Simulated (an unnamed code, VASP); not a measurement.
What PBE and r²SCAN cost for Mg2TiO4

The system is a periodic cell of composition Mg2TiO4. A relaxation of cell and atoms at the r²SCAN level (28 atoms, 4×4×4 k mesh) needed 86 s in the unnamed code, on 8 threads of an Intel Xeon 6975P-C (Granite Rapids).

Starting cell: 28 atoms, space group P4_122, edges of 6.034, 6.034 and 8.475 Å, angles of 90°, 11.02 Å³ per atom. Relaxations of cell and atoms, run with the unnamed code. Settings: a 4×4×4 k mesh; no spin polarisation. Hardware for each run: 8 threads of an Intel Xeon 6975P-C (Granite Rapids).

Method      Basis        Relaxed volume (Å³/atom)  Gap (eV)  Wall time
PBE-D3(BJ)  PAW, 420 eV  10.75                     3.51      72 s
PBEsol      PAW, 420 eV  10.72                     3.53      66 s
r²SCAN      PAW, 500 eV  10.71                     3.97      86 s

No ratio to PBE-D3(BJ) is drawn for r²SCAN, since the runs differ in settings.

Another cell: 28 atoms, space group P4_122, edges of 5.980, 5.980 and 8.398 Å, angles of 90°, 10.73 Å³ per atom. Single points with forces and stress, computed with VASP 6.6.1. Settings: no spin polarisation.

Method  Basis                       k mesh  Gap (eV)  Pressure (GPa)  Largest force (eV/Å)  Hardware                                             Notes
PBE     PAW (Mg, O, Ti_sv), 520 eV  4×4×2   3.46      3.0             0.115                 1 MPI rank, AMD EPYC 7R13 (Zen 3)
r²SCAN  PAW (Mg, O, Ti_sv), 580 eV  4×4×3   3.95      −0.5            0.050                 1 × NVIDIA H100 + 1 MPI rank, AMD EPYC 7R13 (Zen 3)  also field gradients

The r²SCAN (unnamed code) run was launched with:
    dft run input.yaml --threads 8 --pin off --max-ram 22528MiB --backend cpu --events-out ev --progress --plain --runs-dir out

Each time is the wall time of a single run on a shared host, where other jobs can slow it. The times of the unnamed code are those of a development build of December 2026. Gaps are read on the k mesh, which can miss the band edges. The results hold for the settings shown, and need not be converged.
